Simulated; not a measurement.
# Timings for C4H2F: HF and r²SCAN

C4H2F (SMILES F.[C]1[C+]2[C]C12) has 7 atoms, and is taken here with a charge of +1 and with spin multiplicity 1. A run at the r²SCAN-D4/def2-SVP level (80 basis functions) took 3.3 s, on 1 thread of an Intel Xeon at 2.5 GHz (Skylake/Cascade Lake). Every run below took under ten seconds.

Neighbour distances: C–C 1.35 to 1.54 Å, F–H 0.96 Å, C–H 1.08 Å. No bond of normal length joins C4H and HF, which come within 1.87 Å. Single points, computed with an electronic-structure code. Each run used 1 thread of an Intel Xeon at 2.5 GHz (Skylake/Cascade Lake).
- r²SCAN-D4 (def2-SVP, 80 functions; no search from other starts): 3.3 s; energy −252.44978 hartree
- HF (STO-3G, 27 functions): 0.43 s; energy −248.12474 hartree

No ratio is drawn from the two times, since the runs differ in settings.

The r²SCAN-D4/def2-SVP run was launched with `dft run input.yaml --threads 1 --pin off --max-ram 2610MiB --events-out events.jsonl --progress --plain --runs-dir runs`.

Times are wall-clock times, each measured once on a shared host, where other jobs can slow it. The program was a development build of December 2026, and later builds may differ in speed. Unless noted, its times include a search for a lower state from other starts. Results belong to these settings; their convergence is not shown here.
